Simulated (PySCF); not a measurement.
# The cost of calculations on C7H14BCl

C7H14BCl (SMILES CB1CCC(Cl)CC1C) has 23 atoms, and is taken here as neutral and with spin multiplicity 1. An NMR calculation at the B97-2/6-31G* level (158 basis functions) needed 1.8 min in PySCF, on 1 thread of an Intel Xeon at 2.5 GHz.

Neighbour distances: C–Cl 1.80 Å, C–C 1.52 to 1.54 Å, B–C 1.57 to 1.59 Å, C–H 1.09 to 1.10 Å. NMR calculations, computed with PySCF 2.14.0 (with in-house routines). Settings: density fitting. Each run used 1 thread of an Intel Xeon at 2.5 GHz.

| Method | Basis | Mean C shielding (ppm) | Mean H shielding (ppm) | HOMO–LUMO gap (eV) | Wall time | Notes |
| --- | --- | --- | --- | --- | --- | --- |
| BP86 | cc-pVDZ (200 functions) | 157.1 | 30.08 | 4.85 | 79 s |  |
| B97-2 | 6-31G* (158 functions) | 162.2 | 30.91 | 7.06 | 1.8 min | also field gradients and fields on a grid |

No ratio is drawn from the two times, since the runs differ in settings.

Times are wall-clock times, each measured once on a host shared with other jobs, which makes it rough. The results hold for the settings shown, and need not be converged.
